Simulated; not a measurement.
# The cost of calculations on Si3H3Cl

Si3H3Cl has 7 atoms, and is taken here with a charge of +1 and with spin multiplicity 2. A run at the r²SCAN-D4/def2-SVP level (87 basis functions) finished in 3.3 s, on 2 threads of an AMD EPYC 7R43 (Zen 3). Every run below took under ten seconds.

Neighbour distances: Si–Cl 2.00 Å, Si–Si 2.27 to 2.40 Å, Si–H 1.47 to 1.50 Å. Single points, computed with an electronic-structure code. Settings: unrestricted. Each run used 2 threads of an AMD EPYC 7R43 (Zen 3).
- r²SCAN-D4 (def2-SVP, 87 functions; no search from other starts): 3.3 s; energy −1329.61400 hartree
- HF (STO-3G, 39 functions): 0.95 s; energy −1312.93297 hartree

No cost ratio is given, since the runs differ in settings.

The r²SCAN-D4/def2-SVP run was launched with `dft run input.yaml --threads 2 --pin off --max-ram 4350MiB --events-out events.jsonl --progress --plain --runs-dir runs`.

Each time is the wall time of a single run on a host shared with other jobs, which makes it rough. The program was a development build of December 2026, and later builds may differ in speed. Unless noted, its times include a search for a lower state from other starts. Results belong to these settings; their convergence is not shown here.
